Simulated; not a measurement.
# The cost of calculations on C4H12F6NP

C4H12F6NP has 24 atoms, and is taken here with a charge of +1 and with spin multiplicity 2. A run at the B3LYP-D4/def2-TZVP level (450 basis functions) took 2.1 min, on 6 threads of an Intel Xeon at 2.5 GHz, building on an earlier run.

Neighbour distances: P–F 1.61 to 1.69 Å, C–N 1.49 to 1.50 Å, C–H 1.10 Å. No bond of normal length joins C4H12N and PF6, which come within 2.04 Å. Single points, computed with an electronic-structure code. Settings: def2-TZVP (450 functions); unrestricted; no search from other starts. Each run used 6 threads of an Intel Xeon at 2.5 GHz.
- PBE-D4 (started from an earlier run): 39 s; energy −1153.98383 hartree
- B3LYP-D4 (started from an earlier run): 2.1 min; energy −1154.99995 hartree
- PBE0-D4: 2.5 min; energy −1154.00110 hartree

No ratio to PBE-D4 is drawn for B3LYP-D4 or PBE0-D4, because of different settings or a start from an earlier run.

The B3LYP-D4 run was launched with `dft run in.yaml --threads 6 --pin off --events-out ev --progress --plain --max-ram 7833MiB`.

Each time is the wall time of a single run on a host shared with other jobs, which makes it rough. The program was a development build of December 2026, and later builds may differ in speed. Results belong to these settings; their convergence is not shown here.
